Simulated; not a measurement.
How long does CCSD(T) take for CH7BSiZn?

CH7BSiZn (SMILES C[B]([SiH3])[ZnH]) has 11 atoms, and is taken here as neutral and with spin multiplicity 1. A run at the CCSD(T)/def2-TZVPP level (266 basis functions) needed 2.9 min, on 4 threads of an Arm Neoverse V1.

Neighbour distances include: Zn–B 2.09 Å, B–Si 2.02 Å, B–C 1.56 Å, Zn–H 1.56 Å. Single points, run with an electronic-structure code. Each one ran with 4 threads of an Arm Neoverse V1.

Method      Basis                       Energy (hartree)  Correlation energy (hartree)  HOMO–LUMO gap (eV)  Dipole (D)  Wall time  Notes
LDA         def2-TZVPP (266 functions)  −2131.26772       –                             2.16                –           1.6 s
BLYP-D4     def2-TZVPP (266 functions)  −2136.08508       –                             2.33                –           2.8 s
B97M-V      def2-TZVPP (266 functions)  −2135.61921       –                             2.71                –           11 s
r²SCAN-D4   def2-TZVPP (266 functions)  −2135.94553       –                             2.71                1.58        5.5 s      also forces
HSE06-D4    def2-TZVPP (266 functions)  −2135.56095       –                             3.42                –           4.1 s
PBE0-D4     def2-TZVPP (266 functions)  −2135.57493       –                             4.19                –           3.8 s
r²SCAN0-D4  def2-TZVPP (266 functions)  −2135.89928       –                             4.44                –           6.0 s
PBE-QIDH    def2-TZVPP (266 functions)  −2135.22279       –                             –                   –           8.5 s      16 frozen orbitals
MP2         def2-QZVPP (494 functions)  −2134.37160       −0.98227                      –                   –           27 s       16 frozen orbitals
RPA@PBE     def2-TZVPP (266 functions)  −2134.68046       −1.41927                      –                   –           6.0 s      16 frozen orbitals
CCSD(T)     def2-TZVPP (266 functions)  −2134.29375       −0.95737                      –                   –           2.9 min    16 frozen orbitals

On like hardware and at like settings, PBE-QIDH/def2-TZVPP took about 5.3 times as long as LDA/def2-TZVPP, RPA@PBE/def2-TZVPP about 3.7 times and CCSD(T)/def2-TZVPP about 110 times. No ratio to LDA/def2-TZVPP is drawn for r²SCAN-D4/def2-TZVPP or MP2/def2-QZVPP, since the runs differ in settings.

The CCSD(T)/def2-TZVPP run was launched with:
    dft run in.yaml --threads 4 --pin off --events-out ev --progress --plain --max-ram 10444MiB

Each time is the wall time of a single run on a shared host, where other jobs can slow it. The program was a development build of December 2026, and later builds may differ in speed. Unless noted, its times include a search for a lower state from other starts. Results belong to these settings; their convergence is not shown here.
